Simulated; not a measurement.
# SnSiH3OF2: results and run times by method

SnSiH3OF2 has 8 atoms, and is taken here with a charge of +1 and with spin multiplicity 1. A run at the r²SCAN-D4/def2-SVP level (101 basis functions) took 2.2 s, on 2 threads of an Arm Neoverse V1.

Neighbour distances: Sn–F 2.07 to 2.19 Å, Si–O 1.57 Å, Si–H 1.45 Å, O–H 0.96 Å. No bond of normal length joins SnF2 and SiH3O, which come within 2.21 Å. Single points, computed with an electronic-structure code. Each run used 2 threads of an Arm Neoverse V1.
- r²SCAN-D4 (def2-SVP, 101 functions; no search from other starts; core potential): 2.2 s; energy −779.98011 hartree, HOMO–LUMO gap 4.68 eV
- HF (STO-3G, 54 functions): 0.54 s; energy −6520.37286 hartree

No cost ratio is given, since the runs differ in settings.

The r²SCAN-D4/def2-SVP run was launched with `dft run input.yaml --threads 2 --pin off --max-ram 4350MiB --events-out events.jsonl --progress --plain --runs-dir runs`.

Times are wall-clock times, each measured once on a host shared with other jobs, which makes it rough. The times of the program are those of a development build of December 2026. Unless noted, its times include a search for a lower state from other starts. Results belong to these settings; their convergence is not shown here.
